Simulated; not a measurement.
# Timings for Ga3H: PBE, RPA@PBE and more

Ga3H has 4 atoms, and is taken here as neutral and with spin multiplicity 3, which need not be its ground state. A run at the RPA@PBE/cc-pVTZ level (143 basis functions) needed 21 s, on one NVIDIA H100 GPU and 2 threads of an AMD EPYC 7R13 (Zen 3). Every run below took under five minutes.

Neighbour distances: Ga–Ga 2.70 Å, Ga–H 1.63 Å. Single points, run with an electronic-structure code. Settings: cc-pVTZ (143 functions); unrestricted.

| Method | Energy (hartree) | Correlation energy (hartree) | Dipole (D) | Wall time | Hardware | Notes |
| --- | --- | --- | --- | --- | --- | --- |
| LDA | −5766.13403 | – | – | 9.5 s | 1 × NVIDIA H100 + 2 threads, AMD EPYC 7R13 (Zen 3) |  |
| PBE | −5774.35659 | – | – | 20 s | 1 × NVIDIA H100 + 2 threads, AMD EPYC 7R13 (Zen 3) |  |
| r²SCAN | −5775.18483 | – | 1.44 | 17 s | 1 × NVIDIA H100 + 2 threads, AMD EPYC 7R13 (Zen 3) | also forces |
| HF | −5770.40269 | – | – | 73 s | 1 thread, AMD EPYC 7R13 (Zen 3) |  |
| B3LYP | −5775.38401 | – | – | 14 s | 1 × NVIDIA H100 + 2 threads, AMD EPYC 7R13 (Zen 3) |  |
| PBE0 | −5774.46408 | – | 1.54 | 3.8 s | 1 × NVIDIA H100 + 2 threads, AMD EPYC 7R13 (Zen 3) | also forces |
| ωB97M-V | −5774.90038 | – | 1.85 | 19 s | 1 × NVIDIA H100 + 2 threads, AMD EPYC 7R13 (Zen 3) | also forces |
| B2PLYP | −5773.98023 | – | – | 7.5 s | 1 × NVIDIA H100 + 2 threads, AMD EPYC 7R13 (Zen 3) | 42 frozen orbitals |
| RPA@PBE | −5770.70340 | −0.37141 | – | 21 s | 1 × NVIDIA H100 + 2 threads, AMD EPYC 7R13 (Zen 3) | 42 frozen orbitals |

No ratio to PBE is drawn for the higher levels, because of different settings or searches for a lower state. ⟨S²⟩ of the unrestricted determinant reaches 2.18, against 2.00 for a pure spin state. A busy host probably lengthened several of these runs.

The RPA@PBE run was launched with `dft run in.yaml --threads 2 --pin off --events-out ev --progress --plain --max-ram 16896MiB --backend cuda --devices 0, --max-vram 18GiB`.

Times are wall-clock times, each measured once on a shared host, where other jobs can slow it. Other jobs may have used the GPU too. The program was a development build of December 2026, and later builds may differ in speed. Unless noted, its times include a search for a lower state from other starts. Results belong to these settings; their convergence is not shown here.
